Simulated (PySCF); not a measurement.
C5H10GeSSi: results and run times by method

C5H10GeSSi (SMILES CSC1=CC=C[SiH]1[GeH3]) has 18 atoms, and is taken here as neutral and with spin multiplicity 1. An NMR calculation at the WP04/pcSseg-1 level (224 basis functions) finished in 38 s in PySCF, on 1 thread of an AMD EPYC 7B13 (Zen 3).

Neighbour distances include: Ge–Si 2.34 Å, C–S 1.74 to 1.82 Å, Si–C 1.87 to 1.90 Å, C–C 1.34 to 1.44 Å. NMR calculation, run with PySCF 2.14.0 (with in-house routines). Settings: pcSseg-1 (224 functions); density fitting; continuum solvent, methanol. WP04 took 38 s on 1 thread of an AMD EPYC 7B13 (Zen 3). Result: mean C shielding 52.9 ppm, mean H shielding 28.05 ppm, HOMO–LUMO gap 3.43 eV.

Another geometry was used too. Neighbour distances include: Ge–Si 2.36 Å, C–S 1.74 to 1.81 Å, Si–C 1.86 to 1.90 Å, C–C 1.37 to 1.45 Å. NMR calculation, run with PySCF 2.14.0 (with in-house routines). Settings: pcSseg-1 (224 functions); density fitting; continuum solvent, cyclohexane. OLYP took 32 s on 1 thread of an AMD EPYC 7B13 (Zen 3). Result: mean C shielding 64.2 ppm, mean H shielding 27.50 ppm, HOMO–LUMO gap 2.51 eV.

Each time is the wall time of a single run on a host shared with other jobs, which makes it rough. Results belong to these settings; their convergence is not shown here.
